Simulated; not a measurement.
# C13H10N2: results and run times by method

C13H10N2 has 25 atoms, and is taken here with a charge of +1 and with spin multiplicity 2. A run at the PBE0-D4/def2-SVP level (260 basis functions) took 21 s, on 4 threads of an Arm Neoverse V1. Every run below took under a minute.

Neighbour distances: C–N 1.16 to 1.17 Å, C–C 1.39 to 1.88 Å, C–H 1.09 to 1.10 Å. Single points, computed with an electronic-structure code. Settings: unrestricted. Each run used 4 threads of an Arm Neoverse V1.
- PBE-D4 (def2-SVP, 260 functions; no search from other starts; started from an earlier run): 14 s; energy −609.30175 hartree
- B97 (STO-3G, 85 functions; also forces): 24 s; energy −602.83133 hartree
- PBE0-D4 (def2-SVP, 260 functions; no search from other starts): 21 s; energy −609.33282 hartree

No ratio to PBE-D4/def2-SVP is drawn for B97/STO-3G or PBE0-D4/def2-SVP, since the runs differ in settings.

The PBE0-D4/def2-SVP run was launched with `dft run in.yaml --threads 4 --pin off --events-out ev --progress --plain --max-ram 6963MiB`.

Times are wall-clock times, each measured once on a host shared with other jobs, which makes it rough. The program was a development build of December 2026, and later builds may differ in speed. Unless noted, its times include a search for a lower state from other starts. The results hold for the settings shown, and need not be converged.
